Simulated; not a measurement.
# How long does r²SCAN take for P2SeS?

P2SeS (SMILES S=PP=[Se]) has 4 atoms, and is taken here as neutral and with spin multiplicity 1. A run at the r²SCAN-D4/def2-SVP level (86 basis functions) took 3.3 s, on 2 threads of an Intel Xeon at 2.5 GHz (Skylake/Cascade Lake). Every run below took under ten seconds.

Neighbour distances: P–Se 2.09 Å, P–S 1.94 Å, P–P 2.25 Å. Single points, computed with an electronic-structure code. Each run used 2 threads of an Intel Xeon at 2.5 GHz (Skylake/Cascade Lake).
- r²SCAN-D4 (def2-SVP, 86 functions; no search from other starts): 3.3 s; energy −3481.73324 hartree
- HF (STO-3G, 45 functions): 1.1 s; energy −3440.49158 hartree

No cost ratio is given, since the runs differ in settings.

The r²SCAN-D4/def2-SVP run was launched with `dft run input.yaml --threads 2 --pin off --max-ram 4350MiB --events-out events.jsonl --progress --plain --runs-dir runs`.

Each time is the wall time of a single run on a host shared with other jobs, which makes it rough. The program was a development build of December 2026, and later builds may differ in speed. Unless noted, its times include a search for a lower state from other starts. The results hold for the settings shown, and need not be converged.
